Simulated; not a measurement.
# The cost of calculations on B6As5H18

B6As5H18 has 29 atoms, and is taken here with a charge of −1 and with spin multiplicity 3, which need not be its ground state. A run at the PBE0-D4/def2-TZVP level (534 basis functions) finished in 21 s, on one NVIDIA H100 GPU and 2 threads of an AMD EPYC 7R13 (Zen 3).

Neighbour distances: B–As 2.06 to 2.10 Å, As–H 1.52 to 1.53 Å, B–H 1.22 to 1.23 Å. Single points, run with an electronic-structure code. Settings: def2-TZVP (534 functions); unrestricted; no search from other starts; density fitting. Hardware for each run: one NVIDIA H100 GPU and 2 threads of an AMD EPYC 7R13 (Zen 3).
- PBE-D4 (started from an earlier run): 17 s; energy −11337.45268 hartree
- PBE0-D4: 21 s; energy −11337.81912 hartree

No cost ratio is given, since the runs differ in settings. The highest filled level lies above zero in at least one run, where the extra charge is then held only by the finite basis. A busy host probably lengthened the run of PBE-D4.

The PBE0-D4 run was launched with `dft run in.yaml --threads 2 --pin off --events-out ev --progress --plain --max-ram 32768MiB --backend cuda --devices 0, --max-vram 18GiB`.

Times are wall-clock times, each measured once on a host shared with other jobs, which makes it rough. Other jobs may have used the GPU too. The times of the program are those of a development build of December 2026. The results hold for the settings shown, and need not be converged.
